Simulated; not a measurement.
# Cu32ZnO16 at 2 levels of theory: results, times and hardware

The system is a supercell of composition Cu32ZnO16 with a charge of +1 per cell. A run at the HSE06 level (49 atoms, 1×1×1 shifted k mesh) finished in 32 s, on one NVIDIA GB200 GPU and 8 threads of an Arm Neoverse V2. Every run below took under a minute.

Cell: 49 atoms, edges of 8.445 Å, angles of 90°, 12.29 Å³ per atom. Single point with forces, populations and analysis of states, run with an electronic-structure code. Settings: plane waves to 420 eV with PAW; a 1×1×1 shifted k mesh; spin-polarised; symmetry off. HSE06 took 32 s on one NVIDIA GB200 GPU and 8 threads of an Arm Neoverse V2. Result: gap 1.12 eV, largest force 0.230 eV/Å, net moment 1.00 μB.

At one k point in this cell, the results of HSE06 may be off.

Starting cell: 49 atoms, edges of 8.445 Å, angles of 90°, 12.29 Å³ per atom. Its atoms' positions may differ from those above. Relaxation of the atoms, computed with an electronic-structure code. Further output: populations. Settings: plane waves to 420 eV with PAW; a 1×1×1 shifted k mesh; spin-polarised; symmetry off. PBEsol took 8.0 s on one NVIDIA GB200 GPU and 8 threads of an Arm Neoverse V2. Result: gap 0.17 eV, net moment 1.00 μB.

The HSE06 run was launched with `dft run in.yaml --threads 8 --pin off --max-ram 118750MiB --runs-dir r --events-out ev --progress --plain --backend cuda --devices 0, --max-vram 170GiB`.

Times are wall-clock times, each measured once on a shared host, where other jobs can slow it. Other jobs may have used the GPU too. The program was a development build of December 2026, and later builds may differ in speed. With spin, its times can include a search for a lower state. Gaps lie between the cell's highest filled and lowest empty level on the k mesh. The 1×1×1 mesh is coarse, and a denser one would cost more. Results belong to these settings; their convergence is not shown here.
